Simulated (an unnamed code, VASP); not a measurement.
How long does HSE06 take for Sr8Ca2Ti6O24?

The system is a supercell of composition Sr8Ca2Ti6O24. A run at the HSE06 level (40 atoms, 1×1×1 shifted k mesh) needed 12 min in VASP, with 1 MPI rank on an Intel Xeon 6975P-C (Granite Rapids).

Cell: 40 atoms, edges of 7.783 Å, angles of 90°, 11.79 Å³ per atom. Single points with forces and stress, computed with VASP 6.6.1. Settings: a 1×1×1 shifted k mesh; no spin polarisation; symmetry off.

Method  Basis                                 Gap (eV)  Pressure (GPa)  Largest force (eV/Å)  Wall time  Hardware                                               Notes
PBEsol  PAW (Ca_sv, O, Sr_sv, Ti_sv), 520 eV  2.74      12.3            0.249                 13 min     1 MPI rank, Intel Xeon Platinum 8259CL (Cascade Lake)
r²SCAN  PAW (Ca_sv, O, Sr_sv, Ti_sv), 580 eV  3.23      15.6            0.486                 50 min     1 MPI rank, Intel Xeon Platinum 8259CL (Cascade Lake)
HSE06   PAW (Ca_sv, O, Sr_sv, Ti_sv), 520 eV  4.47      13.2            0.459                 12 min     1 MPI rank, Intel Xeon 6975P-C (Granite Rapids)        PRECFOCK = Fast; also fields on a grid

No ratio to PBEsol is drawn for r²SCAN or HSE06, since the runs differ in hardware or settings. The gap is 1.73 eV wider with HSE06 than with PBEsol. The times of r²SCAN and HSE06 include a first step with PBE, which took 17 min and 2.1 min.

Cell: 40 atoms, edges of 7.783 Å, angles of 90°, 11.79 Å³ per atom. Its atoms' positions may differ from those above. Single point with forces, populations and analysis of states, run with the unnamed code. Settings: plane waves to 500 eV with PAW; a 1×1×1 shifted k mesh; spin-polarised; symmetry off; total moment held. r²SCAN result: gap 0.51 eV, largest force 0.406 eV/Å, net moment 2.00 μB.

Each step of the HSE06 run was launched with:
    mpirun -np 1 vasp_std > vasp.out

Times are wall-clock times, each measured once on a shared host, where other jobs can slow it. The unnamed code was a development build of December 2026. Gaps lie between the cell's highest filled and lowest empty level on the k mesh. The 1×1×1 mesh is coarse, and a denser one would cost more. The results hold for the settings shown, and need not be converged.
